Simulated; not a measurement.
The cost of calculations on C5H5B2N

C5H5B2N (SMILES BC1=CBC(C#N)=C1) has 13 atoms, and is taken here as neutral and with spin multiplicity 1. A run at the CCSD(T)/def2-SVP level (137 basis functions) took 94 s, on 2 threads of an AMD EPYC (Zen 3). Every run below took under five minutes.

Neighbour distances include: C–N 1.16 Å, C–C 1.36 to 1.52 Å, B–C 1.55 to 1.60 Å, C–H 1.09 Å. Single points, computed with an electronic-structure code. Each one ran with 2 threads of an AMD EPYC (Zen 3).

Method   Basis                       Energy (hartree)  Correlation energy (hartree)  Wall time  Notes
MP2      def2-TZVPP (318 functions)  −297.23172        −1.12941                      42 s       8 frozen orbitals
CCSD(T)  def2-SVP (137 functions)    −296.80566        −1.03105                      94 s       8 frozen orbitals

No cost ratio is given, since the runs differ in settings.

Another geometry was used too. Neighbour distances include: C–N 1.15 Å, C–C 1.35 to 1.49 Å, B–C 1.55 to 1.58 Å, C–H 1.08 Å. Single point, run with an electronic-structure code. Settings: def2-SVP (137 functions); no search from other starts. r²SCAN-D4 took 6.9 s on 2 threads of an AMD EPYC (Zen 3). Result: energy −297.48182 hartree, HOMO–LUMO gap 1.51 eV.

The CCSD(T)/def2-SVP run was launched with:
    dft run input.yaml --threads 2 --pin off --max-ram 5220MiB --events-out events.jsonl --progress --plain --runs-dir runs

Times are wall-clock times, each measured once on a shared host, where other jobs can slow it. The times of the program are those of a development build of December 2026. Unless noted, its times include a search for a lower state from other starts. Results belong to these settings; their convergence is not shown here.
